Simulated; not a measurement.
# MgCd3Te4 at 2 levels of theory: results, times and hardware

The system is a periodic cell of composition MgCd3Te4. A run at the HSE06 level (128 atoms, 1×1×1 k mesh) needed 5.9 min, on one NVIDIA GB200 GPU and 8 threads of an Arm Neoverse V2. Every run below took under ten minutes.

Cell: 128 atoms, space group P1, edges of 18.317 Å, angles of 60°, 33.95 Å³ per atom. Single point with forces, populations and analysis of states, computed with an electronic-structure code. Settings: plane waves to 420 eV with PAW; a 1×1×1 k mesh; no spin polarisation. HSE06 took 5.9 min on one NVIDIA GB200 GPU and 8 threads of an Arm Neoverse V2. Result: gap 2.00 eV, largest force 0.158 eV/Å.

Starting cell: 128 atoms, space group P1, edges of 18.319 Å, angles of 60°, 33.96 Å³ per atom. Relaxation of the atoms and part of the cell, computed with an electronic-structure code. Further output: populations. Settings: plane waves to 420 eV with PAW; a 1×1×1 shifted k mesh; no spin polarisation. PBEsol took 11 s on one NVIDIA GB200 GPU and 8 threads of an Arm Neoverse V2. Result: relaxed volume 33.95 Å³/atom, gap 1.83 eV.

The HSE06 run was launched with `dft run in.yaml --threads 8 --pin off --max-ram 118750MiB --runs-dir r --events-out ev --progress --plain --backend cuda --devices 0, --max-vram 170GiB`.

Times are wall-clock times, each measured once on a shared host, where other jobs can slow it. Other jobs may have used the GPU too. The program was a development build of December 2026, and later builds may differ in speed. Gaps are read on the k mesh, which can miss the band edges. Results belong to these settings; their convergence is not shown here.
